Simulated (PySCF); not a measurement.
C8H20O3Si: results and run times by method

C8H20O3Si (SMILES CCO[Si](CC)(OCC)OCC) has 32 atoms, and is taken here as neutral and with spin multiplicity 1. An NMR calculation at the PBE0/pcSseg-1 level (311 basis functions) took 2.1 min in PySCF, on 2 threads of an Intel Xeon Platinum 8259CL (Cascade Lake). Every run below took under five minutes.

Neighbour distances include: Si–O 1.65 to 1.66 Å, Si–C 1.86 Å, C–O 1.41 Å, C–C 1.51 to 1.53 Å. NMR calculations, computed with PySCF 2.14.0 (with in-house routines). Settings: pcSseg-1 (311 functions); density fitting. Each run used 2 threads of an Intel Xeon Platinum 8259CL (Cascade Lake).

Method  Mean C shielding (ppm)  Mean H shielding (ppm)  HOMO–LUMO gap (eV)  Wall time  Notes
KT2     150.4                   29.25                   6.66                2.0 min
PBE0    152.8                   29.42                   8.99                2.1 min    also field gradients and fields on a grid

No cost ratio is given, since the runs differ in settings.

Times are wall-clock times, each measured once on a shared host, where other jobs can slow it. Results belong to these settings; their convergence is not shown here.
